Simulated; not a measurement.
# Timings for CaYZn2: PBE and r²SCAN

The system is a crystal of composition CaYZn2. A relaxation of cell and atoms at the r²SCAN level (4 atoms, 12×12×12 k mesh) finished in 63 s, on 1 thread of an Intel Xeon Platinum 8259CL (Cascade Lake).

Starting cell: 4 atoms, space group Fm-3m, edges of 5.084 Å, angles of 60°, 23.23 Å³ per atom. Relaxations of cell and atoms, run with an electronic-structure code. Settings: a 12×12×12 k mesh; no spin polarisation.

| Method | Basis | Relaxed volume (Å³/atom) | Gap (eV) | Wall time | Hardware |
| --- | --- | --- | --- | --- | --- |
| PBE | PAW, 420 eV | 23.55 | none | 35 s | 1 thread, Arm Neoverse V2 |
| r²SCAN | PAW, 500 eV | 23.11 | none | 63 s | 1 thread, Intel Xeon Platinum 8259CL (Cascade Lake) |

No cost ratio is given, since the runs differ in hardware and settings.

The r²SCAN run was launched with `dft run input.yaml --threads 1 --pin off --max-ram 2560MiB --backend cpu --events-out ev --progress --plain --runs-dir out`.

Times are wall-clock times, each measured once on a host shared with other jobs, which makes it rough. The times of the program are those of a development build of December 2026. The results hold for the settings shown, and need not be converged.
